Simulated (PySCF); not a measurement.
# What KT2 and PBE0 cost for C4H9FOSi

C4H9FOSi (SMILES CC1CC(F)[SiH2]O1) has 16 atoms, and is taken here as neutral and with spin multiplicity 1. An NMR calculation at the PBE0/pcSseg-1 level (171 basis functions) finished in 28 s in PySCF, on 1 thread of an Arm Neoverse V1. Every run below took under a minute.

Neighbour distances include: Si–O 1.63 Å, Si–C 1.93 Å, C–F 1.39 Å, C–O 1.42 Å. NMR calculations with field gradients, computed with PySCF 2.14.0 (with in-house routines). Settings: density fitting. Each one ran with 1 thread of an Arm Neoverse V1.

| Method | Basis | Mean C shielding (ppm) | Mean H shielding (ppm) | HOMO–LUMO gap (eV) | Wall time | Notes |
| --- | --- | --- | --- | --- | --- | --- |
| KT2 | 6-31++G** (184 functions) | 136.9 | 28.57 | 5.80 | 40 s |  |
| PBE0 | pcSseg-1 (171 functions) | 125.2 | 28.63 | 8.44 | 28 s | also fields on a grid |

No ratio is drawn from the two times, since the runs differ in settings.

Each time is the wall time of a single run on a shared host, where other jobs can slow it. The results hold for the settings shown, and need not be converged.
